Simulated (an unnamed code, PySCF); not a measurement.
# Timings for SnHOBrF2: CCSD(T) and more

SnHOBrF2 (SMILES [OH][Sn]([F])([F])[Br]) has 6 atoms, and is taken here as neutral and with spin multiplicity 1. A run at the CCSD(T)/def2-TZVPP level (205 basis functions) needed 3.1 min in the unnamed code, on 4 threads of an Arm Neoverse V2.

Neighbour distances: Sn–Br 2.42 Å, Sn–F 1.89 Å, Sn–O 1.92 Å, O–H 0.96 Å. Single points, run with the unnamed code. Settings: core potential. Each one ran with 4 threads of an Arm Neoverse V2.

| Method | Basis | Energy (hartree) | Correlation energy (hartree) | HOMO–LUMO gap (eV) | Dipole (D) | Wall time | Notes |
| --- | --- | --- | --- | --- | --- | --- | --- |
| LDA | def2-TZVPP (205 functions) | −3058.53196 | – | 4.04 | – | 1.1 s |  |
| revPBE-D4 | def2-TZVPP (205 functions) | −3063.96822 | – | 4.28 | – | 1.6 s |  |
| B97M-V | def2-TZVPP (205 functions) | −3063.67226 | – | 4.91 | – | 7.5 s |  |
| r²SCAN-D4 | def2-TZVPP (205 functions) | −3064.18106 | – | 4.80 | 2.77 | 4.0 s | also forces |
| BHLYP-D4 | def2-TZVPP (205 functions) | −3064.04369 | – | 8.73 | – | 2.9 s |  |
| HSE06-D4 | def2-TZVPP (205 functions) | −3063.66012 | – | 5.79 | – | 3.0 s |  |
| PBE0-D4 | def2-TZVPP (205 functions) | −3063.66837 | – | 6.56 | – | 2.8 s |  |
| PBE-QIDH | def2-TZVPP (205 functions) | −3063.12859 | – | – | – | 4.9 s | 16 frozen orbitals |
| MP2 | def2-QZVPP (372 functions) | −3062.34711 | −1.93077 | – | – | 15 s | 16 frozen orbitals |
| RPA@PBE | def2-TZVPP (205 functions) | −3062.19578 | −1.93287 | – | – | 4.7 s | 16 frozen orbitals |
| CCSD(T) | def2-TZVPP (205 functions) | −3061.71321 | −1.36424 | – | – | 3.1 min | 16 frozen orbitals |

On like hardware and at like settings, PBE-QIDH/def2-TZVPP took about 4.6 times as long as LDA/def2-TZVPP, RPA@PBE/def2-TZVPP about 4.4 times and CCSD(T)/def2-TZVPP about 180 times. No ratio to LDA/def2-TZVPP is drawn for r²SCAN-D4/def2-TZVPP or MP2/def2-QZVPP, since the runs differ in settings.

Neighbour distances: Sn–Br 2.42 Å, Sn–F 1.89 Å, Sn–O 1.92 Å, O–H 0.96 Å. Single points with forces, run with PySCF 2.14.0. Settings: def2-TZVP (197 functions); core potential. Each one ran with 1 thread of an Intel Xeon at 2.5 GHz (Skylake/Cascade Lake).

| Method | Energy (hartree) | HOMO–LUMO gap (eV) | Dipole (D) |
| --- | --- | --- | --- |
| PBE | −3063.57196 | 4.21 | 2.75 |
| HF | −3060.34721 | 13.49 | 3.12 |
| B3LYP | −3064.32145 | 5.94 | 2.91 |

The CCSD(T)/def2-TZVPP run was launched with `dft run in.yaml --threads 4 --pin off --events-out ev --progress --plain --max-ram 10444MiB`.

Times are wall-clock times, each measured once on a shared host, where other jobs can slow it. The times of the unnamed code are those of a development build of December 2026. Unless noted, its times include a search for a lower state from other starts. The results hold for the settings shown, and need not be converged.
